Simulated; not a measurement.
# What PBEsol and HSE06 cost for WC63

The system is a supercell of composition WC63 with a charge of −1 per cell. A run at the HSE06 level (64 atoms, 1×1×1 shifted k mesh) needed 2.0 min, on 7 threads of an Arm Neoverse V2.

Cell: 64 atoms, edges of 7.108 Å, angles of 90°, 5.61 Å³ per atom. Single point with forces, populations and analysis of states, computed with an electronic-structure code. Settings: plane waves to 420 eV with PAW; a 1×1×1 shifted k mesh; spin-polarised; symmetry off. HSE06 took 2.0 min on 7 threads of an Arm Neoverse V2. Result: largest force 0.204 eV/Å.

At one k point in this cell, the results of HSE06 may be off.

Starting cell: 64 atoms, edges of 7.108 Å, angles of 90°, 5.61 Å³ per atom. Its atoms' positions may differ from those above. Relaxation of the atoms, run with an electronic-structure code. Further output: populations. Settings: plane waves to 420 eV with PAW; a 1×1×1 shifted k mesh; spin-polarised; symmetry off. PBEsol took 64 s on 7 threads of an Arm Neoverse V2. Result: gap 0.13 eV, net moment 1.00 μB.

The HSE06 run was launched with `dft run in.yaml --threads 7 --pin off --max-ram 13300MiB --runs-dir r --events-out ev --progress --plain`.

Each time is the wall time of a single run on a shared host, where other jobs can slow it. The times of the program are those of a development build of December 2026. With spin, its times can include a search for a lower state. Gaps lie between the cell's highest filled and lowest empty level on the k mesh. The 1×1×1 mesh is coarse, and a denser one would cost more. Results belong to these settings; their convergence is not shown here.
